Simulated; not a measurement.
# C3H10B2: results and run times by method

C3H10B2 (SMILES BB(C)CC) has 15 atoms, and is taken here as neutral and with spin multiplicity 1. A run at the CCSD(T)/def2-TZVPP level (295 basis functions) needed 16 min, on 4 threads of an Arm Neoverse V1.

Neighbour distances include: C–C 1.52 Å, B–C 1.57 to 1.58 Å, B–B 1.65 Å, C–H 1.09 to 1.10 Å. Single points, run with an electronic-structure code. Hardware for each run: 4 threads of an Arm Neoverse V1.

| Method | Basis | Energy (hartree) | Correlation energy (hartree) | HOMO–LUMO gap (eV) | Dipole (D) | Wall time | Notes |
| --- | --- | --- | --- | --- | --- | --- | --- |
| PBE-D4 | def2-TZVPP (295 functions) | −169.79865 | – | 3.82 | 0.83 | 4.2 s | also forces |
| r²SCAN-D4 | def2-TZVPP (295 functions) | −169.94651 | – | 4.46 | 0.79 | 7.0 s | also forces |
| B3LYP-D4 | def2-TZVPP (295 functions) | −170.09912 | – | 5.75 | 0.73 | 9.0 s | also forces |
| PBE0-D4 | def2-TZVPP (295 functions) | −169.84099 | – | 6.14 | – | 4.7 s |  |
| ωB97X-V | def2-TZVPP (295 functions) | −170.01775 | – | 10.76 | – | 12 s |  |
| B2PLYP | def2-TZVPP (295 functions) | −169.88404 | – | – | – | 12 s | 5 frozen orbitals |
| MP2 | def2-QZVPP (585 functions) | −169.60787 | −0.77460 | – | – | 55 s | 5 frozen orbitals |
| CCSD(T) | def2-TZVPP (295 functions) | −169.64859 | −0.82345 | – | – | 16 min | 5 frozen orbitals |

At the same numerical settings on the same kind of machine, CCSD(T)/def2-TZVPP took about 210 times as long as PBE0-D4/def2-TZVPP. No ratio to PBE0-D4/def2-TZVPP is drawn for B2PLYP/def2-TZVPP or MP2/def2-QZVPP, because of different settings or possibly different loads on the hosts.

The CCSD(T)/def2-TZVPP run was launched with `dft run in.yaml --threads 4 --pin off --events-out ev --progress --plain --max-ram 10444MiB`.

Times are wall-clock times, each measured once on a shared host, where other jobs can slow it. The times of the program are those of a development build of December 2026. Unless noted, its times include a search for a lower state from other starts. Results belong to these settings; their convergence is not shown here.
